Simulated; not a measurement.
# How long does r²SCAN take for CH6BKSi?

CH6BKSi has 10 atoms, and is taken here as neutral and with spin multiplicity 1. A run at the r²SCAN-D4/def2-SVP level (100 basis functions) needed 2.1 s, on 2 threads of an Arm Neoverse V2. Every run below took under ten seconds.

Neighbour distances include: K–Si 3.06 Å, Si–C 1.79 Å, B–C 1.49 Å, Si–H 1.49 Å. No bond of normal length joins CH4BKSi, H and H, which come within 0.79 Å. Single points, run with an electronic-structure code. Each one ran with 2 threads of an Arm Neoverse V2.
- r²SCAN-D4 (def2-SVP, 100 functions; no search from other starts): 2.1 s; energy −955.56630 hartree
- HF (STO-3G, 38 functions): 0.14 s; energy −943.81765 hartree

No ratio is drawn from the two times, since the runs differ in settings.

The r²SCAN-D4/def2-SVP run was launched with `dft run input.yaml --threads 2 --pin off --max-ram 4350MiB --events-out events.jsonl --progress --plain --runs-dir runs`.

Times are wall-clock times, each measured once on a host shared with other jobs, which makes it rough. The program was a development build of December 2026, and later builds may differ in speed. Unless noted, its times include a search for a lower state from other starts. The results hold for the settings shown, and need not be converged.
